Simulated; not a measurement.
# The cost of calculations on AlSiH2O2Cl

AlSiH2O2Cl has 7 atoms, and is taken here with a charge of +1 and with spin multiplicity 2. A run at the r²SCAN50-D3(BJ)/ANO-RCC-VTZP level (190 basis functions) finished in 1.9 min, on 2 threads of an Arm Neoverse V1. Every run below took under five minutes.

Neighbour distances include: Al–Cl 2.06 Å, Al–Si 2.37 Å, Si–O 1.67 Å, Al–O 1.73 Å. Single point, computed with an electronic-structure code. Settings: 6-31G (61 functions); unrestricted. PBE0-DH (17 frozen orbitals) took 16 s on 2 threads of an Arm Neoverse V1. Result: energy −1142.65418 hartree.

Another geometry was used too. Neighbour distances: Al–Cl 2.57 Å, Si–O 2.09 Å, Al–O 2.16 Å. No bond of normal length joins AlSiO2Cl, H and H, which come within 1.85 Å. The geometry need not be a minimum. Single point, run with an electronic-structure code. Settings: ANO-RCC-VTZP (190 functions); unrestricted. r²SCAN50-D3(BJ) took 1.9 min on 2 threads of an Arm Neoverse V1. Result: energy −1145.77772 hartree.

The r²SCAN50-D3(BJ)/ANO-RCC-VTZP run was launched with `dft run in.yaml --threads 2 --pin off --events-out ev --progress --plain --max-ram 4352MiB`.

Each time is the wall time of a single run on a shared host, where other jobs can slow it. The program was a development build of December 2026, and later builds may differ in speed. Unless noted, its times include a search for a lower state from other starts. The results hold for the settings shown, and need not be converged.
